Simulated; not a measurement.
# The cost of calculations on CH5AlFSi

CH5AlFSi has 9 atoms, and is taken here as neutral and with spin multiplicity 2. A run at the r²SCAN-D4/def2-SVP level (89 basis functions) took 3.3 s, on 2 threads of an Arm Neoverse V2. Every run below took under ten seconds.

Neighbour distances include: Al–Si 2.55 Å, Al–F 1.65 Å, Si–C 1.91 Å, Al–C 2.02 Å. Single points, computed with an electronic-structure code. Settings: unrestricted. Each one ran with 2 threads of an Arm Neoverse V2.
- r²SCAN-D4 (def2-SVP, 89 functions; no search from other starts): 3.3 s; energy −672.49710 hartree
- HF (STO-3G, 33 functions): 0.16 s; energy −662.94078 hartree

No cost ratio is given, since the runs differ in settings.

The r²SCAN-D4/def2-SVP run was launched with `dft run input.yaml --threads 2 --pin off --max-ram 4350MiB --events-out events.jsonl --progress --plain --runs-dir runs`.

Times are wall-clock times, each measured once on a host shared with other jobs, which makes it rough. The times of the program are those of a development build of December 2026. Unless noted, its times include a search for a lower state from other starts. The results hold for the settings shown, and need not be converged.
